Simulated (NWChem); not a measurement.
How long does MP2 take for C4H6S?

C4H6S (SMILES C1=CCSC1) has 11 atoms, and is taken here as neutral and with spin multiplicity 3, which need not be its ground state. A run at the MP2/6-31G* level (86 basis functions) took 29 s in NWChem, on 1 thread of an AMD EPYC 9R45 (Zen 5). Every run below took under five minutes.

Neighbour distances: C–S 1.82 Å, C–C 1.32 to 1.49 Å, C–H 1.08 to 1.09 Å. Single points, run with NWChem 7.3.0. Settings: 6-31G* (86 functions); unrestricted.

Method  Energy (hartree)  Correlation energy (hartree)  Dipole (D)  Wall time  Hardware                                             Notes
PBE     −553.63132        –                             0.94        4.1 min    1 thread, Intel Xeon Platinum 8259CL (Cascade Lake)
HF      −552.32158        –                             2.13        27 s       1 thread, AMD EPYC 9R45 (Zen 5)
B3LYP   −554.03254        –                             1.57        4.0 min    1 thread, Intel Xeon Platinum 8259CL (Cascade Lake)
PBE0    −553.69505        –                             1.78        3.8 min    1 thread, Intel Xeon Platinum 8259CL (Cascade Lake)
MP2     −552.90062        −0.57904                      –           29 s       1 thread, AMD EPYC 9R45 (Zen 5)                      9 frozen orbitals

On like hardware and at like settings, PBE0 took about as long as PBE. No ratio to PBE is drawn for MP2, since the runs differ in hardware and settings.

The MP2 run was launched with:
    nwchem job.nw > job.out

Times are wall-clock times, each measured once on a host shared with other jobs, which makes it rough. Results belong to these settings; their convergence is not shown here.
